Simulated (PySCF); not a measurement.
# The cost of calculations on C5H8O2

C5H8O2 (SMILES O=CC1CCOC1) has 15 atoms, and is taken here as neutral and with spin multiplicity 1. An NMR calculation at the PBE0/pcSseg-1 level (159 basis functions) took 12 s in PySCF, on 1 thread of an Arm Neoverse V2. Every run below took under a minute.

Neighbour distances: C–O 1.20 to 1.41 Å, C–C 1.50 to 1.55 Å, C–H 1.10 to 1.12 Å. NMR calculation, computed with PySCF 2.14.0 (with in-house routines). Settings: pcSseg-1 (159 functions); density fitting. PBE0 took 12 s on 1 thread of an Arm Neoverse V2. Result: mean C shielding 99.1 ppm, mean H shielding 27.50 ppm, HOMO–LUMO gap 6.69 eV.

The geometry is the same as above. Single point with fields on a grid, run with PySCF 2.14.0 (with in-house routines). Settings: ma-def2-SVP (166 functions); density fitting. ωB97X-D3(BJ) took 12 s on 1 thread of an Arm Neoverse V2. Result: energy −345.65913 hartree, HOMO–LUMO gap 11.41 eV, dipole 2.34 D.

Times are wall-clock times, each measured once on a host shared with other jobs, which makes it rough. Results belong to these settings; their convergence is not shown here.
